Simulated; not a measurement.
# How long does HSE06 take for Ga16GeN15?

The system is a supercell of composition Ga16GeN15 with a charge of −1 per cell. A run at the HSE06 level (32 atoms, 1×1×1 shifted k mesh) finished in 43 s, on 8 threads of an Arm Neoverse V1, building on an earlier run. Every run below took under a minute.

Cell: 32 atoms, edges of 6.437, 6.437 and 10.487 Å, angles of 90°, 90° and 120°, 11.76 Å³ per atom. Single points with forces, run with an electronic-structure code. Settings: a 1×1×1 shifted k mesh; no spin polarisation. Hardware for each run: 8 threads of an Arm Neoverse V1.

| Method | Basis | Gap (eV) | Largest force (eV/Å) | Wall time | Notes |
| --- | --- | --- | --- | --- | --- |
| PBE | PAW (an earlier set), 550 eV | 2.57 | 0.010 | 5.0 s |  |
| r²SCAN | PAW (an earlier set), 500 eV | 2.96 | 0.149 | 6.3 s |  |
| HSE06 | PAW (an earlier set), 420 eV | 3.81 | 0.091 | 43 s | started from an earlier run; also populations and analysis of states |

No ratio to PBE is drawn for r²SCAN or HSE06, since the runs differ in settings. At one k point in this cell, the results of HSE06 may be off.

The HSE06 run was launched with `dft run input.yaml --threads 8 --pin off --max-ram 18841MiB --backend cpu --events-out ev --progress --plain --runs-dir out`.

Each time is the wall time of a single run on a host shared with other jobs, which makes it rough. The times of the program are those of a development build of December 2026. Gaps lie between the cell's highest filled and lowest empty level on the k mesh. The 1×1×1 mesh is coarse, and a denser one would cost more. Results belong to these settings; their convergence is not shown here.
